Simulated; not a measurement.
# Timings for TiH2Cl2: PBE, PBE0 and more

TiH2Cl2 has 5 atoms, and is taken here with a charge of −1 and with spin multiplicity 2. A run at the PBE0-D4/def2-TZVPD level (158 basis functions) finished in 8.5 s, on 4 threads of an Arm Neoverse V2, building on an earlier run. Every run below took under a minute.

Neighbour distances: Ti–Cl 2.17 Å, Ti–H 1.69 Å. Single points, computed with an electronic-structure code. Settings: def2-TZVPD (158 functions); unrestricted; no search from other starts; started from an earlier run. Hardware for each run: 4 threads of an Arm Neoverse V2.

| Method | Energy (hartree) | Wall time |
| --- | --- | --- |
| PBE-D4 | −1770.65430 | 5.5 s |
| r²SCAN-D4 | −1771.16358 | 13 s |
| PBE0-D4 | −1770.74724 | 8.5 s |

No ratio to PBE-D4 is drawn for r²SCAN-D4 or PBE0-D4, because of a start from an earlier run. The highest filled level lies above zero in at least one run, where the extra charge is then held only by the finite basis.

The PBE0-D4 run was launched with `dft run in.yaml --threads 4 --pin off --events-out ev --progress --plain --max-ram 3916MiB`.

Each time is the wall time of a single run on a host shared with other jobs, which makes it rough. The times of the program are those of a development build of December 2026. Results belong to these settings; their convergence is not shown here.
